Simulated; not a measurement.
# The cost of calculations on C4H4N2

C4H4N2 has 10 atoms, and is taken here with a charge of +1 and with spin multiplicity 2. A run at the CCSD(T)/cc-pVDZ level (104 basis functions) took 4.6 min, on 1 thread of an Intel Xeon 6975P-C (Granite Rapids). Every run below took under five minutes.

Neighbour distances: C–N 1.15 Å, C–C 1.45 to 1.54 Å, C–H 1.09 Å. Single points, run with an electronic-structure code. Settings: cc-pVDZ (104 functions); unrestricted. Hardware for each run: 1 thread of an Intel Xeon 6975P-C (Granite Rapids).

| Method | Energy (hartree) | Correlation energy (hartree) | Wall time | Notes |
| --- | --- | --- | --- | --- |
| BLYP | −263.81191 | – | 37 s |  |
| PBE | −263.57038 | – | 40 s |  |
| r²SCAN | −263.73873 | – | 2.5 min |  |
| HF | −262.29310 | – | 37 s |  |
| B3LYP | −263.88529 | – | 33 s |  |
| PBE0 | −263.56944 | – | 31 s |  |
| ωB97M-V | −263.77525 | – | 1.8 min |  |
| MP2 | −263.05966 | −0.76656 | 46 s | 6 frozen orbitals |
| CCSD(T) | −263.14114 | −0.84804 | 4.6 min | 6 frozen orbitals |

No ratio to PBE is drawn for the higher levels, because of different settings or searches for a lower state. MP2 gives 90 % of the correlation energy of CCSD(T).

The CCSD(T) run was launched with `dft run in.yaml --threads 1 --pin off --max-ram 3480MiB --events-out events.jsonl --progress --plain --runs-dir runs`.

Each time is the wall time of a single run on a shared host, where other jobs can slow it. The times of the program are those of a development build of December 2026. Unless noted, its times include a search for a lower state from other starts. Results belong to these settings; their convergence is not shown here.
